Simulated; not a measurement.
Timings for InSi2H3Cl: MP2 and CCSD(T)

InSi2H3Cl has 7 atoms, and is taken here with a charge of +1 and with spin multiplicity 1. A run at the CCSD(T)/def2-SVP level (95 basis functions) needed 9.6 s, on 1 thread of an Intel Xeon Platinum 8488C (Sapphire Rapids). Every run below took under a minute.

Neighbour distances: In–Si 3.16 Å, Si–Cl 2.04 Å, Si–Si 2.24 Å, Si–H 1.49 Å. Single points, run with an electronic-structure code. Settings: core potential. Each run used 1 thread of an Intel Xeon Platinum 8488C (Sapphire Rapids).

Method   Basis                       Energy (hartree)  Correlation energy (hartree)  Wall time  Notes
MP2      def2-TZVPP (218 functions)  −1228.83321       −0.67437                      11 s       19 frozen orbitals
CCSD(T)  def2-SVP (95 functions)     −1228.23581       −0.44606                      9.6 s      19 frozen orbitals

No cost ratio is given, since the runs differ in settings.

The CCSD(T)/def2-SVP run was launched with:
    dft run input.yaml --threads 1 --pin off --max-ram 2610MiB --events-out events.jsonl --progress --plain --runs-dir runs

Each time is the wall time of a single run on a host shared with other jobs, which makes it rough. The times of the program are those of a development build of December 2026. Unless noted, its times include a search for a lower state from other starts. Results belong to these settings; their convergence is not shown here.
